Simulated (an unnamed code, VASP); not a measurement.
# What r²SCAN cost for Cd2Te

The system is a crystal of composition Cd2Te. A relaxation of cell and atoms at the r²SCAN level (3 atoms, 4×4×4 k mesh) took 32 s in the unnamed code, on 1 thread of an Arm Neoverse V2.

Starting cell: 3 atoms, space group Fm-3m, edges of 5.335 Å, angles of 60°, 35.78 Å³ per atom. Relaxation of cell and atoms, computed with the unnamed code. Further output: fields on a grid. Settings: plane waves to 500 eV with PAW; a 4×4×4 k mesh; no spin polarisation. r²SCAN took 32 s on 1 thread of an Arm Neoverse V2. Result: relaxed volume 30.60 Å³/atom, no gap.

Another cell: 3 atoms, space group Fm-3m, edges of 5.146 Å, angles of 60°, 32.12 Å³ per atom. Single point, run with VASP 6.6.1. Settings: plane waves to 500 eV with PAW (Cd, Te); a 5×5×5 k mesh; no spin polarisation; PBE with 1 MPI rank on an Intel Xeon Platinum 8481C (Sapphire Rapids). Result: no gap, pressure 0.4 GPa.

The r²SCAN run was launched with `dft run input.yaml --threads 1 --pin off --max-ram 2560MiB --backend cpu --events-out ev --progress --plain --runs-dir out`.

Each time is the wall time of a single run on a host shared with other jobs, which makes it rough. The unnamed code was a development build of December 2026, and later builds may differ in speed. The results hold for the settings shown, and need not be converged.
